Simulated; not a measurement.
# What PBE and RPA@PBE cost for C4H14N2Si

C4H14N2Si has 21 atoms, and is taken here as neutral and with spin multiplicity 1. A run at the RPA@PBE/def2-TZVP level (307 basis functions) needed 15 s, on 4 threads of an Arm Neoverse V1, building on an earlier run.

Neighbour distances include: Si–N 1.75 Å, Si–C 1.89 Å, C–N 1.45 Å, N–H 1.02 Å. Single points, computed with an electronic-structure code. Settings: no search from other starts. Each one ran with 4 threads of an Arm Neoverse V1.

| Method | Basis | Energy (hartree) | Correlation energy (hartree) | HOMO–LUMO gap (eV) | Dipole (D) | Wall time | Notes |
| --- | --- | --- | --- | --- | --- | --- | --- |
| LDA | def2-TZVP (307 functions) | −556.44007 | – | 4.98 | – | 3.1 s | started from an earlier run |
| PBE-D4 | def2-TZVP (307 functions) | −559.53131 | – | 5.01 | 0.10 | 5.5 s | started from an earlier run; also forces |
| r²SCAN-D4 | def2-TZVP (307 functions) | −559.84698 | – | 5.97 | – | 8.5 s | started from an earlier run |
| HF | STO-3G (53 functions) | −550.93316 | – | 20.37 | – | 0.30 s |  |
| LC-ωPBE | def2-TZVP (307 functions) | −559.78417 | – | 11.93 | – | 6.0 s | started from an earlier run |
| PBE0-D4 | def2-TZVP (307 functions) | −559.59758 | – | 7.14 | – | 9.5 s | started from an earlier run |
| ωB97M-V | def2-TZVP (307 functions) | −559.86744 | – | 10.84 | – | 21 s | started from an earlier run |
| MP2 | def2-TZVP (307 functions) | −558.85647 | −1.22319 | – | – | 8.0 s | 11 frozen orbitals; started from an earlier run |
| RPA@PBE | def2-TZVP (307 functions) | −559.59727 | −2.03718 | – | – | 15 s | 11 frozen orbitals; started from an earlier run |

No ratio to PBE-D4/def2-TZVP is drawn for the higher levels, since the runs differ in settings.

The RPA@PBE/def2-TZVP run was launched with `dft run in.yaml --threads 4 --pin off --events-out ev --progress --plain --max-ram 4787MiB`.

Times are wall-clock times, each measured once on a shared host, where other jobs can slow it. The program was a development build of December 2026, and later builds may differ in speed. The results hold for the settings shown, and need not be converged.
